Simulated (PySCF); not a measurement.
# What WP04 and PBE0 cost for C3H7ClFSi

C3H7ClFSi (SMILES C[Si+](CF)CCl) has 13 atoms, and is taken here with a charge of +1 and with spin multiplicity 1. An NMR calculation at the PBE0/pcSseg-1 level (151 basis functions) took 22 s in PySCF, on 1 thread of an Arm Neoverse V1. Every run below took under a minute.

Neighbour distances: C–Cl 1.83 Å, Si–C 1.88 to 1.92 Å, C–F 1.37 Å, C–H 1.09 to 1.10 Å. NMR calculations, run with PySCF 2.14.0 (with in-house routines). Settings: density fitting. Each one ran with 1 thread of an Arm Neoverse V1.

| Method | Basis | Mean C shielding (ppm) | Mean H shielding (ppm) | HOMO–LUMO gap (eV) | Wall time | Notes |
| --- | --- | --- | --- | --- | --- | --- |
| PBE0 | pcSseg-1 (151 functions) | 142.2 | 27.58 | 5.95 | 22 s | also field gradients and fields on a grid |
| WP04 | STO-3G (45 functions) | 186.4 | 29.02 | 3.75 | 2.3 s |  |

No ratio is drawn from the two times, since the runs differ in settings.

Each time is the wall time of a single run on a shared host, where other jobs can slow it. The results hold for the settings shown, and need not be converged.
